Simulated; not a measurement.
# CH2ClMg at 7 levels of theory: results, times and hardware

CH2ClMg has 5 atoms, and is taken here with a charge of −1 and with spin multiplicity 1. A run at the CCSD(T)/def2-TZVPPD level (157 basis functions) finished in 36 s, on 2 threads of an Arm Neoverse V2. Every run below took under a minute.

Neighbour distances: Mg–Cl 2.30 Å, Mg–C 2.00 Å, C–H 1.10 Å. Single points, computed with an electronic-structure code. Settings: def2-TZVPPD (157 functions). Each one ran with 2 threads of an Arm Neoverse V2.

| Method | Energy (hartree) | Correlation energy (hartree) | HOMO–LUMO gap (eV) | Wall time | Notes |
| --- | --- | --- | --- | --- | --- |
| PBE-D4 | −699.29170 | – | – | 2.0 s |  |
| r²SCAN-D4 | −699.57332 | – | – | 3.6 s |  |
| B3LYP-D4 | −699.70295 | – | – | 2.4 s |  |
| PBE0-D4 | −699.34606 | – | 2.60 | 2.1 s |  |
| ωB97M-V | −699.59494 | – | – | 8.5 s |  |
| CCSD(T) | −698.82296 | −0.64906 | – | 36 s | 7 frozen orbitals |

On like hardware and at like settings, r²SCAN-D4 took about 1.8 times as long as PBE-D4, ωB97M-V about 4.3 times and CCSD(T) about 18 times. The highest filled level lies above zero in at least one run, where the extra charge is then held only by the finite basis.

Neighbour distances at the start: Mg–Cl 2.35 Å, Mg–C 2.03 Å, C–H 1.12 Å. Geometry optimisation, computed with an electronic-structure code. Settings: def2-TZVPD. MP2 took 49 s on 1 thread of an Arm Neoverse V1. Result: energy −698.75802 hartree, correlation energy −0.58503 hartree.

The CCSD(T)/def2-TZVPPD run was launched with `dft run in.yaml --threads 2 --pin off --events-out ev --progress --plain --max-ram 4352MiB`.

Times are wall-clock times, each measured once on a host shared with other jobs, which makes it rough. The times of the program are those of a development build of December 2026. Unless noted, its times include a search for a lower state from other starts. The results hold for the settings shown, and need not be converged.
